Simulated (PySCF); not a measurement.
# What PBE and PBE0 cost for C4H4B

C4H4B (SMILES B1[C]=CC=C1) has 9 atoms, and is taken here as neutral and with spin multiplicity 2. A run at the PBE0-D3(BJ)/jun-cc-pV(T+d)Z level (251 basis functions) finished in 43 s in PySCF, on 1 thread of an Arm Neoverse N1. Every run below took under five minutes.

Neighbour distances: C–C 1.34 to 1.51 Å, B–C 1.58 Å, C–H 1.09 to 1.10 Å, B–H 1.20 Å. Single points, computed with PySCF 2.14.0 (with in-house routines). Settings: unrestricted; density fitting. Each one ran with 1 thread of an Arm Neoverse N1.

| Method | Basis | Energy (hartree) | Dipole (D) | Wall time |
| --- | --- | --- | --- | --- |
| OPBE | def2-TZVP (179 functions) | −179.50041 | 1.53 | 33 s |
| PBE-D3(BJ) | def2-TZVP (179 functions) | −179.34167 | 1.57 | 27 s |
| TPSS-D3(BJ) | def2-TZVP (179 functions) | −179.63580 | 1.53 | 59 s |
| HF | def2-TZVP (179 functions) | −178.41712 | 1.41 | 9.4 s |
| HSE06 | def2-TZVP (179 functions) | −179.37472 | 1.52 | 45 s |
| PBE0-D3(BJ) | def2-TZVP (179 functions) | −179.36431 | 1.52 | 23 s |
| PBE0-D3(BJ) | jun-cc-pV(T+d)Z (251 functions) | −179.36145 | 1.50 | 43 s |
| ωB97X-D3(BJ) | def2-TZVP (179 functions) | −179.67729 | 1.50 | 33 s |

With matching settings and hardware, PBE0-D3(BJ)/def2-TZVP took about 0.85 times as long as PBE-D3(BJ)/def2-TZVP. A ratio under one can come from fewer iterations or a quieter host. No ratio to PBE-D3(BJ)/def2-TZVP is drawn for TPSS-D3(BJ)/def2-TZVP or PBE0-D3(BJ)/jun-cc-pV(T+d)Z, since the runs differ in settings. ⟨S²⟩ of the unrestricted determinant reaches 0.99, against 0.75 for a pure spin state.

Times are wall-clock times, each measured once on a host shared with other jobs, which makes it rough. Results belong to these settings; their convergence is not shown here.
